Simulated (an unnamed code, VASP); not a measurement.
# What r²SCAN cost for BaTiP2

The system is a crystal of composition BaTiP2. A relaxation of cell and atoms at the r²SCAN+rVV10 level (8 atoms, 6×6×6 k mesh) took 64 s in the unnamed code, on 4 threads of an Arm Neoverse V2.

Starting cell: 8 atoms, space group I-42d, edges of 6.539 Å, angles of 114.1°, 114.1° and 100.6°, 26.43 Å³ per atom. Relaxation of cell and atoms, run with the unnamed code. Settings: plane waves to 500 eV with PAW; a 6×6×6 k mesh; no spin polarisation. r²SCAN+rVV10 took 64 s on 4 threads of an Arm Neoverse V2. Result: relaxed volume 27.30 Å³/atom, gap 1.08 eV.

The cell is the same as at the start above. Single point with forces and stress, run with VASP 6.6.1. Settings: plane waves to 500 eV with PAW (Ba_sv, P, Ti_sv); a 6×6×6 k mesh; no spin polarisation. PBEsol result: gap 0.70 eV, pressure 0.4 GPa, largest force 0.052 eV/Å.

The r²SCAN+rVV10 run was launched with `dft run input.yaml --threads 4 --pin off --max-ram 4608MiB --backend cpu --events-out ev --progress --plain --runs-dir out`.

Each time is the wall time of a single run on a host shared with other jobs, which makes it rough. The unnamed code was a development build of December 2026, and later builds may differ in speed. Gaps are read on the k mesh, which can miss the band edges. Results belong to these settings; their convergence is not shown here.
